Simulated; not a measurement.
C2H7FSeSi at 8 levels of theory: results, times and hardware

C2H7FSeSi has 12 atoms, and is taken here with a charge of +1 and with spin multiplicity 2. A run at the CCSD(T)/def2-TZVPP level (281 basis functions) finished in 20 s, on one NVIDIA H100 GPU and 2 threads of an AMD EPYC 7R13 (Zen 3). Every run below took under a minute.

Neighbour distances include: Si–Se 2.29 Å, Si–F 1.60 Å, Si–C 1.85 Å, Se–H 1.47 Å. Single points, run with an electronic-structure code. Settings: unrestricted. Hardware for each run: one NVIDIA H100 GPU and 2 threads of an AMD EPYC 7R13 (Zen 3).

Method     Basis                       Energy (hartree)  Correlation energy (hartree)  Wall time  Notes
PBE-D4     def2-TZVPP (281 functions)  −2870.48557       –                             4.2 s
r²SCAN-D4  def2-TZVPP (281 functions)  −2871.07347       –                             7.0 s
B3LYP-D4   def2-TZVPP (281 functions)  −2871.27109       –                             5.5 s
PBE0-D4    def2-TZVPP (281 functions)  −2870.60186       –                             4.9 s
ωB97M-V    def2-TZVPP (281 functions)  −2870.96205       –                             4.9 s
B2PLYP     def2-TZVPP (281 functions)  −2870.56265       –                             4.4 s      17 frozen orbitals
MP2        def2-QZVPP (540 functions)  −2869.32557       −1.31919                      8.0 s      17 frozen orbitals
CCSD(T)    def2-TZVPP (281 functions)  −2868.98569       −1.04459                      20 s       17 frozen orbitals

No ratio to PBE-D4/def2-TZVPP is drawn for the higher levels, because of different settings or searches for a lower state.

The CCSD(T)/def2-TZVPP run was launched with:
    dft run in.yaml --threads 2 --pin off --events-out ev --progress --plain --max-ram 32768MiB --backend cuda --devices 0, --max-vram 18GiB

Times are wall-clock times, each measured once on a host shared with other jobs, which makes it rough. Other jobs may have used the GPU too. The times of the program are those of a development build of December 2026. Unless noted, its times include a search for a lower state from other starts. Results belong to these settings; their convergence is not shown here.
